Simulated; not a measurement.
# BSiHClF2: results and run times by method

BSiHClF2 has 6 atoms, and is taken here with a charge of +1 and with spin multiplicity 1. A run at the MP2/def2-TZVPP level (191 basis functions) took 5.7 s, on 1 thread of an Intel Xeon 6975P-C (Granite Rapids). Every run below took under ten seconds.

Neighbour distances include: Si–Cl 2.56 Å, Si–F 1.59 Å, B–Cl 1.86 Å, B–F 1.28 Å. Single points, run with an electronic-structure code. Each run used 1 thread of an Intel Xeon 6975P-C (Granite Rapids).

| Method | Basis | Energy (hartree) | Correlation energy (hartree) | HOMO–LUMO gap (eV) | Wall time | Notes |
| --- | --- | --- | --- | --- | --- | --- |
| PBE0 | def2-TZVPD (215 functions) | −974.27342 | – | 6.09 | 8.1 s | also forces |
| MP2 | def2-TZVPP (191 functions) | −973.41398 | −0.86342 | – | 5.7 s | 13 frozen orbitals |
| CCSD(T) | def2-SVP (83 functions) | −972.70586 | −0.70281 | – | 5.1 s | 13 frozen orbitals |

No ratio to PBE0/def2-TZVPD is drawn for MP2/def2-TZVPP or CCSD(T)/def2-SVP, since the runs differ in settings.

Another geometry was used too. Neighbour distances include: Si–Cl 2.34 Å, Si–F 1.59 Å, B–Cl 1.73 Å, B–F 1.29 Å. Single point, computed with an electronic-structure code. Settings: def2-SVP (83 functions); no search from other starts. r²SCAN-D4 took 1.6 s on 1 thread of an Intel Xeon 6975P-C (Granite Rapids). Result: energy −974.06369 hartree, HOMO–LUMO gap 4.34 eV.

The MP2/def2-TZVPP run was launched with `dft run input.yaml --threads 1 --pin off --max-ram 2610MiB --events-out events.jsonl --progress --plain --runs-dir runs`.

Times are wall-clock times, each measured once on a shared host, where other jobs can slow it. The times of the program are those of a development build of December 2026. Unless noted, its times include a search for a lower state from other starts. The results hold for the settings shown, and need not be converged.
